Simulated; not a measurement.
# HS2O: results and run times by method

HS2O has 4 atoms, and is taken here as neutral and with spin multiplicity 2. A run at the CCSD(T)/def2-TZVPP level (129 basis functions) finished in 32 s, on 2 threads of an Intel Xeon 6975P-C (Granite Rapids). Every run below took under a minute.

Neighbour distances: S–O 1.71 Å, O–H 0.97 Å. Single points, computed with an electronic-structure code. Settings: def2-TZVPP (129 functions); unrestricted. Each run used 2 threads of an Intel Xeon 6975P-C (Granite Rapids).

| Method | Energy (hartree) | Correlation energy (hartree) | Wall time | Notes |
| --- | --- | --- | --- | --- |
| PBE-D4 | −871.71573 | – | 6.0 s |  |
| r²SCAN-D4 | −872.02721 | – | 15 s |  |
| B3LYP-D4 | −872.16277 | – | 2.6 s |  |
| PBE0-D4 | −871.76115 | – | 2.9 s |  |
| ωB97M-V | −872.05063 | – | 13 s |  |
| CCSD(T) | −871.03368 | −0.62194 | 32 s | 11 frozen orbitals |

No ratio to PBE-D4 is drawn for the higher levels, because of different settings or searches for a lower state. The T1 diagnostic reaches 0.073, so coupled cluster is less dependable here than usual.

The CCSD(T) run was launched with `dft run in.yaml --threads 2 --pin off --events-out ev --progress --plain --max-ram 4352MiB`.

Times are wall-clock times, each measured once on a shared host, where other jobs can slow it. The times of the program are those of a development build of December 2026. Unless noted, its times include a search for a lower state from other starts. Results belong to these settings; their convergence is not shown here.
